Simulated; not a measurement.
# Timings for C4H12B2Si: HF and r²SCAN

C4H12B2Si (SMILES B[SiH2]B(C)C(=C)C) has 19 atoms, and is taken here as neutral and with spin multiplicity 1. A run at the r²SCAN-D4/def2-SVP level (162 basis functions) needed 0.80 s, on 4 threads of an AMD EPYC 9R45 (Zen 5). Every run below took under ten seconds.

Neighbour distances include: B–Si 1.95 to 1.98 Å, C–C 1.34 to 1.51 Å, B–C 1.55 to 1.58 Å, Si–H 1.48 Å. Single points, computed with an electronic-structure code. Each run used 4 threads of an AMD EPYC 9R45 (Zen 5).
- r²SCAN-D4 (def2-SVP, 162 functions; no search from other starts): 0.80 s; energy −498.35630 hartree
- HF (STO-3G, 51 functions): 0.12 s; energy −490.91015 hartree

No ratio is drawn from the two times, since the runs differ in settings.

The r²SCAN-D4/def2-SVP run was launched with `dft run input.yaml --threads 4 --pin off --max-ram 7830MiB --events-out events.jsonl --progress --plain --runs-dir runs`.

Times are wall-clock times, each measured once on a host shared with other jobs, which makes it rough. The times of the program are those of a development build of December 2026. Unless noted, its times include a search for a lower state from other starts. The results hold for the settings shown, and need not be converged.
